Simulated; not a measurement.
# What HF and r²SCAN cost for GaAlSiH3O

GaAlSiH3O has 7 atoms, and is taken here as neutral and with spin multiplicity 2. A run at the r²SCAN-D4/def2-SVP level (97 basis functions) finished in 2.5 s, on 2 threads of an Intel Xeon 6975P-C (Granite Rapids). Every run below took under ten seconds.

Neighbour distances include: Ga–O 1.90 Å, Al–Si 2.57 Å, Si–O 1.65 Å, Al–O 1.92 Å. Single points, computed with an electronic-structure code. Settings: unrestricted. Each run used 2 threads of an Intel Xeon 6975P-C (Granite Rapids).

| Method | Basis | Energy (hartree) | Wall time | Notes |
| --- | --- | --- | --- | --- |
| r²SCAN-D4 | def2-SVP (97 functions) | −2533.22209 | 2.5 s | no search from other starts |
| HF | STO-3G (44 functions) | −2501.13758 | 5.4 s |  |

No cost ratio is given, since the runs differ in settings. ⟨S²⟩ of the unrestricted determinant reaches 1.72, against 0.75 for a pure spin state.

The r²SCAN-D4/def2-SVP run was launched with `dft run input.yaml --threads 2 --pin off --max-ram 4350MiB --events-out events.jsonl --progress --plain --runs-dir runs`.

Each time is the wall time of a single run on a shared host, where other jobs can slow it. The times of the program are those of a development build of December 2026. Unless noted, its times include a search for a lower state from other starts. Results belong to these settings; their convergence is not shown here.
